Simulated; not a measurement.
CH3NaSi: results and run times by method

CH3NaSi has 6 atoms, and is taken here as neutral and with spin multiplicity 1. A run at the r²SCAN-D4/def2-SVP level (62 basis functions) took 1.1 s, on 2 threads of an Arm Neoverse V2.

Neighbour distances include: Na–Si 2.82 Å, Si–C 1.75 Å, Na–C 2.61 Å, Na–H 1.59 Å. Single points, run with an electronic-structure code. Hardware for each run: 2 threads of an Arm Neoverse V2.

Method     Basis                    Energy (hartree)  Wall time  Notes
r²SCAN-D4  def2-SVP (62 functions)  −491.27508        1.1 s      no search from other starts
HF         STO-3G (26 functions)    −484.36765        0.08 s

No ratio is drawn from the two times, since the runs differ in settings.

The r²SCAN-D4/def2-SVP run was launched with:
    dft run input.yaml --threads 2 --pin off --max-ram 4350MiB --events-out events.jsonl --progress --plain --runs-dir runs

Each time is the wall time of a single run on a host shared with other jobs, which makes it rough. The program was a development build of December 2026, and later builds may differ in speed. Unless noted, its times include a search for a lower state from other starts. Results belong to these settings; their convergence is not shown here.
